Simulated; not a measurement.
# MgPt: results and run times by method

The system is a crystal of composition MgPt. A run at the r²SCAN level (8 atoms, 8×8×8 k mesh) finished in 89 s, on 2 threads of an Arm Neoverse V1. Every run below took under ten minutes.

Cell: 8 atoms, space group P2_13, edges of 5.042 Å, angles of 90°, 16.02 Å³ per atom. Single points with forces and stress, run with an electronic-structure code. Settings: an 8×8×8 k mesh; no spin polarisation.

| Method | Basis | Gap (eV) | Pressure (GPa) | Largest force (eV/Å) | Wall time | Hardware | Notes |
| --- | --- | --- | --- | --- | --- | --- | --- |
| PBE | PAW, 420 eV | none | 3.6 | 0.082 | 8.2 min | 2 threads, Arm Neoverse N1 | also analysis of states |
| r²SCAN | PAW, 500 eV | none | 0.1 | 0.057 | 89 s | 2 threads, Arm Neoverse V1 | also Bader charges and fields on a grid |

No cost ratio is given, since the runs differ in hardware and settings.

The r²SCAN run was launched with `dft run input.yaml --threads 2 --pin off --max-ram 4096MiB --backend cpu --events-out ev --progress --plain --runs-dir out`.

Each time is the wall time of a single run on a shared host, where other jobs can slow it. The times of the program are those of a development build of December 2026. The results hold for the settings shown, and need not be converged.
